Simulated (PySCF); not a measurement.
# The cost of calculations on C2H5I

C2H5I has 8 atoms, and is taken here with a charge of −1 and with spin multiplicity 2. A run at the B3LYP-D3(BJ)/ma-def2-TZVP level (154 basis functions) took 10 s in PySCF, on 1 thread of an Arm Neoverse V1. Every run below took under a minute.

Neighbour distances: C–I 2.17 Å, C–C 1.51 Å, C–H 1.10 Å. Single points, computed with PySCF 2.14.0 (with in-house routines). Settings: ma-def2-TZVP (154 functions); unrestricted; density fitting; core potential. Hardware for each run: 1 thread of an Arm Neoverse V1.
- BLYP-D3(BJ): 13 s; energy −376.85222 hartree
- r²SCAN-D3(BJ): 30 s; energy −377.00971 hartree
- HF: 3.5 s; energy −375.29086 hartree
- B3LYP-D3(BJ): 10 s; energy −377.05749 hartree
- B97-2: 11 s; energy −377.21773 hartree
- PBE0-D3(BJ): 8.6 s; energy −376.86067 hartree

On like hardware and at like settings, PBE0-D3(BJ) took about 0.67 times as long as BLYP-D3(BJ). A ratio under one can come from fewer iterations or a quieter host. No ratio to BLYP-D3(BJ) is drawn for r²SCAN-D3(BJ), since the runs differ in settings. The highest filled level lies above zero in at least one run, where the extra charge is then held only by the finite basis.

Times are wall-clock times, each measured once on a host shared with other jobs, which makes it rough. The results hold for the settings shown, and need not be converged.
